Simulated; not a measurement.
# What PBE and CCSD(T) cost for GaH3O

GaH3O has 5 atoms, and is taken here as neutral and with spin multiplicity 1. A run at the CCSD(T)/def2-TZVPP level (121 basis functions) finished in 9.0 s, on 2 threads of an Arm Neoverse V2. Every run below took under ten seconds.

Neighbour distances: Ga–H 1.70 Å, O–H 0.96 Å. No bond of normal length joins GaH and H2O, which come within 2.39 Å. Single points, run with an electronic-structure code. Hardware for each run: 2 threads of an Arm Neoverse V2.

| Method | Basis | Energy (hartree) | Correlation energy (hartree) | HOMO–LUMO gap (eV) | Wall time | Notes |
| --- | --- | --- | --- | --- | --- | --- |
| BLYP-D4 | def2-TZVPP (121 functions) | −2001.95771 | – | – | 0.95 s |  |
| PBE-D4 | def2-TZVPP (121 functions) | −2001.51769 | – | – | 0.90 s |  |
| B97M-V | def2-TZVPP (121 functions) | −2001.49771 | – | – | 3.9 s |  |
| r²SCAN-D4 | def2-TZVPP (121 functions) | −2001.83664 | – | – | 2.2 s |  |
| HF | STO-3G (26 functions) | −1976.34934 | – | – | 0.30 s |  |
| B3LYP-D4 | def2-TZVPP (121 functions) | −2001.95459 | – | – | 1.3 s |  |
| PBE0-D4 | def2-TZVPP (121 functions) | −2001.55466 | – | 4.20 | 1.2 s |  |
| ωB97M-V | def2-TZVPP (121 functions) | −2001.75691 | – | – | 4.3 s |  |
| PBE-QIDH | def2-TZVPP (121 functions) | −2001.20079 | – | – | 2.2 s | 10 frozen orbitals |
| MP2 | def2-QZVPP (236 functions) | −2000.65504 | −0.74224 | – | 7.5 s | 10 frozen orbitals |
| RPA@PBE | def2-TZVPP (121 functions) | −2000.58045 | −0.74881 | – | 1.9 s | 10 frozen orbitals |
| CCSD(T) | def2-TZVPP (121 functions) | −2000.37102 | −0.50216 | – | 9.0 s | 10 frozen orbitals |

At the same numerical settings on the same kind of machine, PBE-QIDH/def2-TZVPP took about 0.57 times as long as B97M-V/def2-TZVPP, RPA@PBE/def2-TZVPP about 0.49 times and CCSD(T)/def2-TZVPP about 2.3 times. A ratio under one can come from fewer iterations or a quieter host. No ratio to B97M-V/def2-TZVPP is drawn for MP2/def2-QZVPP, since the runs differ in settings.

The CCSD(T)/def2-TZVPP run was launched with `dft run in.yaml --threads 2 --pin off --events-out ev --progress --plain --max-ram 4352MiB`.

Times are wall-clock times, each measured once on a host shared with other jobs, which makes it rough. The program was a development build of December 2026, and later builds may differ in speed. Unless noted, its times include a search for a lower state from other starts. Results belong to these settings; their convergence is not shown here.
